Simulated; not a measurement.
# Timings for CH4ClMoNO2: HF and r²SCAN

CH4ClMoNO2 has 10 atoms, and is taken here as neutral and with spin multiplicity 1. A run at the r²SCAN-D4/def2-SVP level (125 basis functions) took 2.0 s, on 2 threads of an Intel Xeon 6975P-C (Granite Rapids).

Neighbour distances include: Mo–Cl 2.16 Å, Mo–O 1.74 to 2.62 Å, Mo–N 1.99 Å, Mo–C 2.00 Å. Single points, run with an electronic-structure code. Each one ran with 2 threads of an Intel Xeon 6975P-C (Granite Rapids).
- r²SCAN-D4 (def2-SVP, 125 functions; no search from other starts; core potential): 2.0 s; energy −773.68338 hartree, HOMO–LUMO gap 1.27 eV
- HF (STO-3G, 60 functions): 0.83 s; energy −4631.73414 hartree

No cost ratio is given, since the runs differ in settings.

The r²SCAN-D4/def2-SVP run was launched with `dft run input.yaml --threads 2 --pin off --max-ram 5220MiB --events-out events.jsonl --progress --plain --runs-dir runs`.

Each time is the wall time of a single run on a shared host, where other jobs can slow it. The program was a development build of December 2026, and later builds may differ in speed. Unless noted, its times include a search for a lower state from other starts. The results hold for the settings shown, and need not be converged.
